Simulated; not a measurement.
Al2Sb: results and run times by method

Al2Sb has 3 atoms, and is taken here with a charge of +1 and with spin multiplicity 5, which need not be its ground state. A run at the CCSD(T)/def2-TZVPP level (134 basis functions) took 8.5 s, on 4 threads of an Arm Neoverse V1, building on an earlier run. Every run below took under ten seconds.

Neighbour distances: Al–Sb 2.75 Å, Al–Al 2.94 Å. Single points, computed with an electronic-structure code. Settings: unrestricted; no search from other starts; core potential; started from an earlier run. Each one ran with 4 threads of an Arm Neoverse V1.

Method     Basis                       Energy (hartree)  Correlation energy (hartree)  Wall time  Notes
LDA        def2-TZVP (124 functions)   −722.35112        –                             0.75 s
PBE-D4     def2-TZVP (124 functions)   −724.55264        –                             1.4 s
r²SCAN-D4  def2-TZVP (124 functions)   −724.85531        –                             3.8 s
B3LYP-D4   def2-TZVP (124 functions)   −724.93984        –                             2.1 s
BHLYP-D4   def2-TZVP (124 functions)   −724.76129        –                             2.2 s
ωB97M-V    def2-TZVP (124 functions)   −724.74331        –                             7.5 s
PBE-QIDH   def2-TZVP (124 functions)   −724.20707        –                             3.3 s      14 frozen orbitals
MP2        def2-TZVP (124 functions)   −723.24832        −0.38730                      1.4 s      14 frozen orbitals
RPA@PBE    def2-TZVP (124 functions)   −723.43124        −0.60748                      2.6 s      14 frozen orbitals
CCSD(T)    def2-TZVPP (134 functions)  −723.27699        −0.41586                      8.5 s      14 frozen orbitals

No ratio to PBE-D4/def2-TZVP is drawn for the higher levels, because of different settings or a start from an earlier run.

The CCSD(T)/def2-TZVPP run was launched with:
    dft run in.yaml --threads 4 --pin off --events-out ev --progress --plain --max-ram 3916MiB

Times are wall-clock times, each measured once on a shared host, where other jobs can slow it. The program was a development build of December 2026, and later builds may differ in speed. The results hold for the settings shown, and need not be converged.
